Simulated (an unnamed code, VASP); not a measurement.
What PBE and PBE0 cost for In

The system is a crystal of composition In. A relaxation of cell and atoms at the PBE0 level (2 atoms, 5×5×3 k mesh) needed 2.4 h in VASP, with 1 MPI rank on a virtual AMD Turin.

Starting cell: 2 atoms, space group P6_3/mmc, edges of 3.335, 3.335 and 5.509 Å, angles of 90°, 90° and 120°, 26.54 Å³ per atom. Relaxations of cell and atoms, computed with VASP 6.6.1. Settings: no spin polarisation.

Method  Basis               k mesh  Relaxed volume (Å³/atom)  Gap (eV)  Wall time  Hardware
PBE-D4  PAW (In_d), 600 eV  9×9×5   26.10                     none      78 s       1 MPI rank, Intel Xeon 6975P-C (Granite Rapids)
PBEsol  PAW (In_d), 600 eV  9×9×5   25.63                     none      89 s       1 MPI rank, Intel Xeon 6975P-C (Granite Rapids)
r²SCAN  PAW (In_d), 550 eV  8×8×4   26.91                     none      16 min     1 MPI rank, Intel Xeon Platinum 8488C (Sapphire Rapids)
PBE0    PAW (In_d), 600 eV  5×5×3   26.50                     none      2.4 h      1 MPI rank, virtual AMD Turin

No ratio to PBE-D4 is drawn for r²SCAN or PBE0, since the runs differ in hardware and settings. The time of r²SCAN includes a first relaxation with PBE, which took 2.4 min. The time of PBE0 includes a first step with PBE, which took 14 s. A busy host probably lengthened the runs of PBE-D4 and PBE0.

The cell is the same as at the start above. Single points with forces and stress, computed with the unnamed code. Settings: no spin polarisation.

Method  Basis        k mesh  Gap (eV)  Pressure (GPa)  Hardware                                                 Notes
PBE     PAW, 420 eV  6×6×4   none      1.2             2 threads, Arm Neoverse V2
r²SCAN  PAW, 500 eV  9×9×5   none      −0.3            2 threads, Intel Xeon at 2.5 GHz (Skylake/Cascade Lake)  also bands on a path, fields on a grid and band characters
HF      PAW, 420 eV  5×5×3   none      5.7             1 × NVIDIA H100 + 2 threads, AMD EPYC 7R13 (Zen 3)
PBE0    PAW, 420 eV  5×5×3   none      0.0             1 × NVIDIA H100 + 2 threads, AMD EPYC 7R13 (Zen 3)

No ratio to PBE is drawn for r²SCAN or PBE0, since the runs differ in hardware and settings.

Each step of the PBE0 (VASP) run was launched with:
    mpirun -np 1 vasp_std > vasp.out

Each time is the wall time of a single run on a host shared with other jobs, which makes it rough. The unnamed code was a development build of December 2026. Results belong to these settings; their convergence is not shown here.
